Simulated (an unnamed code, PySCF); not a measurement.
# C4H6OS: results and run times by method

C4H6OS (SMILES C#CCS(C)=O) has 12 atoms, and is taken here as neutral and with spin multiplicity 1. A run at the CCSD(T)/def2-TZVPP level (281 basis functions) took 2.5 min in the unnamed code, on 4 threads of an Intel Xeon Platinum 8488C (Sapphire Rapids).

Neighbour distances: S–O 1.48 Å, C–S 1.79 to 1.84 Å, C–C 1.20 to 1.44 Å, C–H 1.06 to 1.09 Å. Single points, computed with the unnamed code. Each run used 4 threads of an Intel Xeon Platinum 8488C (Sapphire Rapids).

| Method | Basis | Energy (hartree) | Correlation energy (hartree) | HOMO–LUMO gap (eV) | Dipole (D) | Wall time | Notes |
| --- | --- | --- | --- | --- | --- | --- | --- |
| PBE-D4 | def2-TZVPP (281 functions) | −629.01175 | – | 4.50 | 3.37 | 2.1 s | also forces |
| r²SCAN-D4 | def2-TZVPP (281 functions) | −629.30117 | – | 4.97 | 3.51 | 3.3 s | also forces |
| B3LYP-D4 | def2-TZVPP (281 functions) | −629.49397 | – | 6.34 | 3.63 | 4.3 s | also forces |
| PBE0-D4 | def2-TZVPP (281 functions) | −629.05169 | – | 6.79 | – | 2.6 s |  |
| ωB97X-V | def2-TZVPP (281 functions) | −629.32031 | – | 11.30 | – | 6.0 s |  |
| B2PLYP | def2-TZVPP (281 functions) | −629.13909 | – | – | – | 5.5 s | 10 frozen orbitals |
| MP2 | def2-QZVPP (535 functions) | −628.51998 | −1.14665 | – | – | 23 s | 10 frozen orbitals |
| CCSD(T) | def2-TZVPP (281 functions) | −628.50608 | −1.15576 | – | – | 2.5 min | 10 frozen orbitals |

With matching settings and hardware, r²SCAN-D4/def2-TZVPP took about 1.6 times as long as PBE-D4/def2-TZVPP, and B3LYP-D4/def2-TZVPP about 2.1 times. No ratio to PBE-D4/def2-TZVPP is drawn for the other higher levels, since the runs differ in settings.

Another geometry was used too. Neighbour distances: S–O 1.48 Å, C–S 1.80 to 1.84 Å, C–C 1.20 to 1.44 Å, C–H 1.06 to 1.09 Å. Single points, run with PySCF 2.14.0. Settings: 6-31G* (100 functions).

| Method | Energy (hartree) | Correlation energy (hartree) | HOMO–LUMO gap (eV) | Dipole (D) | Notes |
| --- | --- | --- | --- | --- | --- |
| PBE | −628.83676 | – | 4.72 | 3.42 |  |
| r²SCAN | −629.13508 | – | 5.22 | 3.57 |  |
| PBE0 | −628.88628 | – | 7.09 | 3.68 |  |
| B2PLYP | −628.90036 | – | – | – | 10 frozen orbitals |
| CCSD(T) | −628.08485 | −0.88744 | – | – | 10 frozen orbitals |

The CCSD(T)/def2-TZVPP run was launched with `dft run in.yaml --threads 4 --pin off --events-out ev --progress --plain --max-ram 10444MiB`.

Times are wall-clock times, each measured once on a shared host, where other jobs can slow it. The times of the unnamed code are those of a development build of December 2026. Unless noted, its times include a search for a lower state from other starts. Results belong to these settings; their convergence is not shown here.
